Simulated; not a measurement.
The cost of calculations on Pb8Te3Se5

The system is a periodic cell of composition Pb8Te3Se5. A run at the r²SCAN level (64 atoms, 1×1×1 shifted k mesh) finished in 23 s, on one NVIDIA H100 GPU and 4 threads of an AMD EPYC 7R13 (Zen 3). Every run below took under a minute.

Cell: 64 atoms, space group P1, edges of 12.472 Å, angles of 90°, 30.31 Å³ per atom. Single point with forces, populations and analysis of states, computed with an electronic-structure code. Settings: plane waves to 500 eV with PAW; a 1×1×1 shifted k mesh; no spin polarisation; symmetry off. r²SCAN took 23 s on one NVIDIA H100 GPU and 4 threads of an AMD EPYC 7R13 (Zen 3). Result: gap 1.36 eV, largest force 0.023 eV/Å.

Starting cell: 64 atoms, space group P1, edges of 12.458 Å, angles of 90°, 30.21 Å³ per atom. Relaxation of the atoms and part of the cell, run with an electronic-structure code. Further output: populations. Settings: plane waves to 420 eV with PAW; a 1×1×1 shifted k mesh; no spin polarisation; symmetry off. PBEsol took 16 s on one NVIDIA H100 GPU and 4 threads of an AMD EPYC 7R13 (Zen 3). Result: relaxed volume 30.31 Å³/atom, gap 1.07 eV.

The r²SCAN run was launched with:
    dft run in.yaml --threads 4 --pin off --max-ram 61750MiB --runs-dir r --events-out ev --progress --plain --backend cuda --devices 0, --max-vram 37GiB

Each time is the wall time of a single run on a shared host, where other jobs can slow it. Other jobs may have used the GPU too. The times of the program are those of a development build of December 2026. Gaps are read on the k mesh, which can miss the band edges. Results belong to these settings; their convergence is not shown here.
